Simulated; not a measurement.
# What HF and r²SCAN cost for NH2TeO

NH2TeO (SMILES N=[TeH][O-]) has 5 atoms, and is taken here with a charge of −1 and with spin multiplicity 1. A run at the r²SCAN-D4/def2-SVPD level (94 basis functions) needed 3.3 s, on 1 thread of an AMD EPYC 7R43 (Zen 3). Every run below took under ten seconds.

Neighbour distances: Te–O 1.82 Å, N–Te 1.92 Å, Te–H 1.86 Å, N–H 1.02 Å. Single points, computed with an electronic-structure code. Each run used 1 thread of an AMD EPYC 7R43 (Zen 3).

| Method | Basis | Energy (hartree) | Wall time | Notes |
| --- | --- | --- | --- | --- |
| r²SCAN-D4 | def2-SVPD (94 functions) | −399.07331 | 3.3 s | no search from other starts; core potential |
| HF | STO-3G (39 functions) | −6675.44221 | 0.85 s |  |

No ratio is drawn from the two times, since the runs differ in settings.

The r²SCAN-D4/def2-SVPD run was launched with `dft run input.yaml --threads 1 --pin off --max-ram 2610MiB --events-out events.jsonl --progress --plain --runs-dir runs`.

Times are wall-clock times, each measured once on a host shared with other jobs, which makes it rough. The times of the program are those of a development build of December 2026. Unless noted, its times include a search for a lower state from other starts. The results hold for the settings shown, and need not be converged.
